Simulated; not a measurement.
# Ca2CdSn at 2 levels of theory: results, times and hardware

The system is a crystal of composition Ca2CdSn. A relaxation of cell and atoms at the r²SCAN level (4 atoms, 10×10×10 k mesh) needed 57 s, on 1 thread of an Arm Neoverse V2. Every run below took under a minute.

Starting cell: 4 atoms, space group Fm-3m, edges of 5.410 Å, angles of 60°, 28.00 Å³ per atom. Relaxations of cell and atoms, run with an electronic-structure code. Settings: a 10×10×10 k mesh; no spin polarisation.

| Method | Basis | Relaxed volume (Å³/atom) | Gap (eV) | Wall time | Hardware |
| --- | --- | --- | --- | --- | --- |
| PBE | PAW, 420 eV | 28.37 | none | 9.7 s | 1 thread, AMD EPYC 9R45 (Zen 5) |
| r²SCAN | PAW, 500 eV | 27.85 | none | 57 s | 1 thread, Arm Neoverse V2 |

No ratio is drawn from the two times, since the runs differ in hardware and settings.

The r²SCAN run was launched with `dft run input.yaml --threads 1 --pin off --max-ram 2560MiB --backend cpu --events-out ev --progress --plain --runs-dir out`.

Each time is the wall time of a single run on a host shared with other jobs, which makes it rough. The program was a development build of December 2026, and later builds may differ in speed. Results belong to these settings; their convergence is not shown here.
